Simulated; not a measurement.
How long does CCSD(T) take for CH7InOSi?

CH7InOSi has 11 atoms, and is taken here as neutral and with spin multiplicity 1. A run at the CCSD(T)/def2-TZVPP level (252 basis functions) needed 2.0 min, on 8 threads of an Arm Neoverse V1.

Neighbour distances include: In–O 2.21 Å, In–C 2.60 Å, Si–O 1.73 Å, Si–H 1.49 to 1.72 Å. The geometry comes from a search for a transition state. Single points, computed with an electronic-structure code. Settings: core potential. Each run used 8 threads of an Arm Neoverse V1.

Method     Basis                       Energy (hartree)  Correlation energy (hartree)  HOMO–LUMO gap (eV)  Wall time  Notes
BLYP-D4    def2-TZVPP (252 functions)  −597.07972        –                             –                   1.6 s
PBE-D4     def2-TZVPP (252 functions)  −596.85798        –                             –                   1.4 s
B97M-V     def2-TZVPP (252 functions)  −597.03836        –                             –                   6.5 s
r²SCAN-D4  def2-TZVPP (252 functions)  −597.11454        –                             –                   3.0 s
B3LYP-D4   def2-TZVPP (252 functions)  −597.24343        –                             –                   1.9 s
PBE0-D4    def2-TZVPP (252 functions)  −596.86977        –                             3.69                2.2 s
ωB97M-V    def2-TZVPP (252 functions)  −596.97624        –                             –                   6.5 s
B2PLYP     def2-TZVPP (252 functions)  −596.70140        –                             –                   3.9 s      11 frozen orbitals
MP2        def2-QZVPP (476 functions)  −595.99622        −1.13640                      –                   41 s       11 frozen orbitals
RPA@PBE    def2-TZVPP (252 functions)  −596.20692        −1.43195                      –                   5.5 s      11 frozen orbitals
CCSD(T)    def2-TZVPP (252 functions)  −595.80969        −0.96640                      –                   2.0 min    11 frozen orbitals

On like hardware and at like settings, B2PLYP/def2-TZVPP took about 2.7 times as long as PBE-D4/def2-TZVPP, RPA@PBE/def2-TZVPP about 3.8 times and CCSD(T)/def2-TZVPP about 82 times. No ratio to PBE-D4/def2-TZVPP is drawn for MP2/def2-QZVPP, since the runs differ in settings.

The CCSD(T)/def2-TZVPP run was launched with:
    dft run in.yaml --threads 8 --pin off --events-out ev --progress --plain --max-ram 19148MiB

Each time is the wall time of a single run on a shared host, where other jobs can slow it. The program was a development build of December 2026, and later builds may differ in speed. Unless noted, its times include a search for a lower state from other starts. Results belong to these settings; their convergence is not shown here.
